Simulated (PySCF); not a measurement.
# Timings for C5H5OS: CAM-B3LYP and PBE0

C5H5OS (SMILES Cc1coc([S-])c1) has 12 atoms, and is taken here with a charge of −1 and with spin multiplicity 1. An NMR calculation at the PBE0/pcSseg-1 level (151 basis functions) took 16 s in PySCF, on 1 thread of an Arm Neoverse V2. Every run below took under a minute.

Neighbour distances: C–S 1.69 Å, C–O 1.36 to 1.37 Å, C–C 1.36 to 1.49 Å, C–H 1.07 to 1.09 Å. NMR calculations, computed with PySCF 2.14.0 (with in-house routines). Settings: density fitting.

| Method | Basis | Mean C shielding (ppm) | Mean H shielding (ppm) | HOMO–LUMO gap (eV) | Wall time | Hardware | Notes |
| --- | --- | --- | --- | --- | --- | --- | --- |
| CAM-B3LYP | ANO-RCC-VDZP (127 functions) | 78.8 | 28.38 | 5.00 | 40 s | 1 thread, Arm Neoverse V1 | also fields on a grid |
| PBE0 | pcSseg-1 (151 functions) | 75.0 | 28.29 | 4.86 | 16 s | 1 thread, Arm Neoverse V2 | also field gradients and a triplet excitation |

No cost ratio is given, since the runs differ in hardware and settings.

Times are wall-clock times, each measured once on a shared host, where other jobs can slow it. Results belong to these settings; their convergence is not shown here.
